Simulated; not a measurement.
# How long does CCSD(T) take for CH5BClFSi?

CH5BClFSi (SMILES FB(Cl)C[SiH3]) has 10 atoms, and is taken here as neutral and with spin multiplicity 1. A run at the CCSD(T)/def2-TZVPP level (247 basis functions) needed 2.4 min, on 4 threads of an Arm Neoverse V1.

Neighbour distances include: B–Cl 1.76 Å, Si–C 1.89 Å, B–F 1.32 Å, B–C 1.54 Å. Single points, run with an electronic-structure code. Each run used 4 threads of an Arm Neoverse V1.

| Method | Basis | Energy (hartree) | Correlation energy (hartree) | HOMO–LUMO gap (eV) | Dipole (D) | Wall time | Notes |
| --- | --- | --- | --- | --- | --- | --- | --- |
| PBE-D4 | def2-TZVPP (247 functions) | −915.17539 | – | 6.07 | 1.62 | 2.7 s | also forces |
| r²SCAN-D4 | def2-TZVPP (247 functions) | −915.56889 | – | 6.76 | 1.70 | 5.5 s | also forces |
| B3LYP-D4 | def2-TZVPP (247 functions) | −915.76429 | – | 7.97 | 1.69 | 5.0 s | also forces |
| PBE0-D4 | def2-TZVPP (247 functions) | −915.25735 | – | 8.44 | – | 3.3 s |  |
| ωB97X-V | def2-TZVPP (247 functions) | −915.54348 | – | 13.08 | – | 8.5 s |  |
| B2PLYP | def2-TZVPP (247 functions) | −915.33868 | – | – | – | 5.5 s | 13 frozen orbitals |
| MP2 | def2-QZVPP (461 functions) | −914.48084 | −0.90341 | – | – | 21 s | 13 frozen orbitals |
| CCSD(T) | def2-TZVPP (247 functions) | −914.46562 | −0.91719 | – | – | 2.4 min | 13 frozen orbitals |

With matching settings and hardware, r²SCAN-D4/def2-TZVPP took about 2.1 times as long as PBE-D4/def2-TZVPP, and B3LYP-D4/def2-TZVPP about 1.9 times. No ratio to PBE-D4/def2-TZVPP is drawn for the other higher levels, since the runs differ in settings.

The CCSD(T)/def2-TZVPP run was launched with `dft run in.yaml --threads 4 --pin off --events-out ev --progress --plain --max-ram 10444MiB`.

Each time is the wall time of a single run on a host shared with other jobs, which makes it rough. The program was a development build of December 2026, and later builds may differ in speed. Unless noted, its times include a search for a lower state from other starts. Results belong to these settings; their convergence is not shown here.
